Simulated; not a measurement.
# The cost of calculations on Cu6

Cu6 has 6 atoms, and is taken here with a charge of +1 and with spin multiplicity 4, which need not be its ground state. A run at the PBE0-D4/def2-SVP level (186 basis functions) finished in 16 s, on 4 threads of an Intel Xeon Platinum 8175M (Skylake), building on an earlier run. Every run below took under a minute.

Neighbour distances: Cu–Cu 2.38 Å. Single points, run with an electronic-structure code. Settings: def2-SVP (186 functions); unrestricted; no search from other starts; started from an earlier run. Each one ran with 4 threads of an Intel Xeon Platinum 8175M (Skylake).

| Method | Energy (hartree) | Wall time |
| --- | --- | --- |
| LDA | −9825.04267 | 3.9 s |
| PBE-D4 | −9840.13644 | 10 s |
| r²SCAN-D4 | −9841.53980 | 18 s |
| HF | −9832.03170 | 10 s |
| PBE0-D4 | −9840.12212 | 16 s |

No ratio to PBE-D4 is drawn for r²SCAN-D4 or PBE0-D4, because of a start from an earlier run.

The PBE0-D4 run was launched with `dft run in.yaml --threads 4 --pin off --events-out ev --progress --plain --max-ram 4787MiB`.

Each time is the wall time of a single run on a host shared with other jobs, which makes it rough. The times of the program are those of a development build of December 2026. The results hold for the settings shown, and need not be converged.
